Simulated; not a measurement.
Ni2Cu3 at 2 levels of theory: results, times and hardware

The system is a crystal of composition Ni2Cu3. A run at the r²SCAN level (10 atoms, 18×18×2 k mesh) took 3.9 min, on 4 threads of an Arm Neoverse V2. Every run below took under five minutes.

Cell: 10 atoms, space group P-6m2, edges of 2.517, 2.517 and 20.882 Å, angles of 90°, 90° and 120°, 11.46 Å³ per atom. Single points with forces and stress, computed with an electronic-structure code. Settings: no spin polarisation. Each run used 4 threads of an Arm Neoverse V2.

Method  Basis        k mesh   Gap (eV)  Pressure (GPa)  Largest force (eV/Å)  Wall time  Notes
PBE     PAW, 420 eV  6×6×1    none      0.0             0.042                 2.4 s
r²SCAN  PAW, 500 eV  18×18×2  none      −7.3            0.027                 3.9 min    also bands on a path, DOS, Bader charges, populations and fields on a grid

No ratio is drawn from the two times, since the runs differ in settings.

The r²SCAN run was launched with:
    dft run input.yaml --threads 4 --pin off --max-ram 8192MiB --backend cpu --events-out ev --progress --plain --runs-dir out

Each time is the wall time of a single run on a shared host, where other jobs can slow it. The times of the program are those of a development build of December 2026. The 6×6×1 mesh is coarse, and a denser one would cost more. Results belong to these settings; their convergence is not shown here.
